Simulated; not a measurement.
The cost of calculations on Al36H

The system is a supercell of composition Al36H. A run at the r²SCAN level (37 atoms, 2×2×2 k mesh) took 7.5 s, on 8 threads of an Intel Xeon Platinum 8259CL (Cascade Lake).

Cell: 37 atoms, edges of 8.568, 8.568 and 11.424 Å, angles of 60°, 16.03 Å³ per atom. Single points with forces, computed with an electronic-structure code. Settings: a 2×2×2 k mesh; no spin polarisation.

Method  Basis                         Gap (eV)  Largest force (eV/Å)  Wall time  Hardware
LDA     PAW (an earlier set), 420 eV  none      0.053                 1.7 s      1 × NVIDIA H100 + 2 threads, AMD EPYC 7R13 (Zen 3)
PBEsol  PAW (an earlier set), 420 eV  none      0.014                 2.0 s      1 × NVIDIA H100 + 2 threads, AMD EPYC 7R13 (Zen 3)
r²SCAN  PAW (an earlier set), 500 eV  none      0.104                 7.5 s      8 threads, Intel Xeon Platinum 8259CL (Cascade Lake)
r²SCAN  PAW (an earlier set), 500 eV  none      0.104                 2.2 s      1 × NVIDIA H100 + 2 threads, AMD EPYC 7R13 (Zen 3)

No ratio to LDA is drawn for r²SCAN (CPU) or r²SCAN (GPU), since the runs differ in hardware or settings.

The r²SCAN (CPU) run was launched with:
    dft run input.yaml --threads 8 --pin off --max-ram 19783MiB --backend cpu --events-out ev --progress --plain --runs-dir out

Times are wall-clock times, each measured once on a shared host, where other jobs can slow it. Other jobs may have used the GPU too. The program was a development build of December 2026, and later builds may differ in speed. The 2×2×2 mesh is coarse, and a denser one would cost more. Results belong to these settings; their convergence is not shown here.
